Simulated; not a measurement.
The cost of calculations on C3H2F6

C3H2F6 has 11 atoms, and is taken here with a charge of +1 and with spin multiplicity 2. A run at the CCSD(T)/def2-TZVPP level (307 basis functions) finished in 2.4 min, on one NVIDIA H100 GPU and 2 threads of an AMD EPYC 7R13 (Zen 3). Every run below took under five minutes.

Neighbour distances: C–F 1.33 to 1.34 Å, C–C 1.51 Å, C–H 1.09 Å. Single points, run with an electronic-structure code. Settings: unrestricted. Each run used one NVIDIA H100 GPU and 2 threads of an AMD EPYC 7R13 (Zen 3).

Method     Basis                       Energy (hartree)  Correlation energy (hartree)  Wall time  Notes
PBE-D4     def2-TZVPP (307 functions)  −713.76982        –                             14 s
r²SCAN-D4  def2-TZVPP (307 functions)  −714.15337        –                             16 s
B3LYP-D4   def2-TZVPP (307 functions)  −714.43978        –                             7.0 s
PBE0-D4    def2-TZVPP (307 functions)  −713.74136        –                             11 s
ωB97M-V    def2-TZVPP (307 functions)  −714.24793        –                             30 s
B2PLYP     def2-TZVPP (307 functions)  −714.01118        –                             17 s       9 frozen orbitals
MP2        def2-QZVPP (573 functions)  −713.38711        −2.13894                      44 s       9 frozen orbitals
CCSD(T)    def2-TZVPP (307 functions)  −713.27129        −2.05404                      2.4 min    9 frozen orbitals

No ratio to PBE-D4/def2-TZVPP is drawn for the higher levels, because of different settings or searches for a lower state. The T1 diagnostic reaches 0.045, so coupled cluster is less dependable here than usual. A busy host probably lengthened several of these runs.

The CCSD(T)/def2-TZVPP run was launched with:
    dft run in.yaml --threads 2 --pin off --events-out ev --progress --plain --max-ram 32768MiB --backend cuda --devices 0, --max-vram 18GiB

Times are wall-clock times, each measured once on a host shared with other jobs, which makes it rough. Other jobs may have used the GPU too. The times of the program are those of a development build of December 2026. Unless noted, its times include a search for a lower state from other starts. The results hold for the settings shown, and need not be converged.
